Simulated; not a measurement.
C5H7BCl2O2: results and run times by method

C5H7BCl2O2 (SMILES CC1=CC(C)=[O+][B-](Cl)(Cl)O1) has 17 atoms, and is taken here as neutral and with spin multiplicity 1. A run at the CCSD(T)/def2-TZVPP level (430 basis functions) finished in 29 s, on one NVIDIA H100 GPU and 5 threads of an AMD EPYC 7R13 (Zen 3). Every run below took under a minute.

Neighbour distances include: B–Cl 1.81 to 1.84 Å, C–O 1.28 Å, B–O 1.49 Å, C–C 1.39 to 1.48 Å. Single points, run with an electronic-structure code. Hardware for each run: one NVIDIA H100 GPU and 5 threads of an AMD EPYC 7R13 (Zen 3).

Method     Basis                       Energy (hartree)  Correlation energy (hartree)  HOMO–LUMO gap (eV)  Dipole (D)  Wall time  Notes
BLYP-D4    def2-TZVPP (430 functions)  −1290.68049       –                             2.89                –           14 s
revPBE-D4  def2-TZVPP (430 functions)  −1290.54688       –                             2.96                –           12 s
B97M-V     def2-TZVPP (430 functions)  −1290.52283       –                             3.56                –           15 s
r²SCAN-D4  def2-TZVPP (430 functions)  −1290.52338       –                             3.37                7.46        15 s       also forces
BHLYP-D4   def2-TZVPP (430 functions)  −1290.59124       –                             7.32                –           12 s
HSE06-D4   def2-TZVPP (430 functions)  −1290.02746       –                             4.33                –           8.5 s
PBE0-D4    def2-TZVPP (430 functions)  −1290.06335       –                             5.11                –           12 s
B2PLYP     def2-TZVPP (430 functions)  −1290.21950       –                             –                   –           16 s       18 frozen orbitals
MP2        def2-QZVPP (806 functions)  −1289.07745       −1.88087                      –                   –           21 s       18 frozen orbitals
RPA@PBE    def2-TZVPP (430 functions)  −1289.82745       −2.78767                      –                   –           13 s       18 frozen orbitals
CCSD(T)    def2-TZVPP (430 functions)  −1289.04570       −1.89043                      –                   –           29 s       18 frozen orbitals

No ratio to BLYP-D4/def2-TZVPP is drawn for the higher levels, because of different settings or a GPU on a shared host.

The CCSD(T)/def2-TZVPP run was launched with:
    dft run in.yaml --threads 5 --pin off --events-out ev --progress --plain --max-ram 66560MiB --backend cuda --devices 0, --max-vram 37GiB

Times are wall-clock times, each measured once on a host shared with other jobs, which makes it rough. Other jobs may have used the GPU too. The times of the program are those of a development build of December 2026. Unless noted, its times include a search for a lower state from other starts. The results hold for the settings shown, and need not be converged.
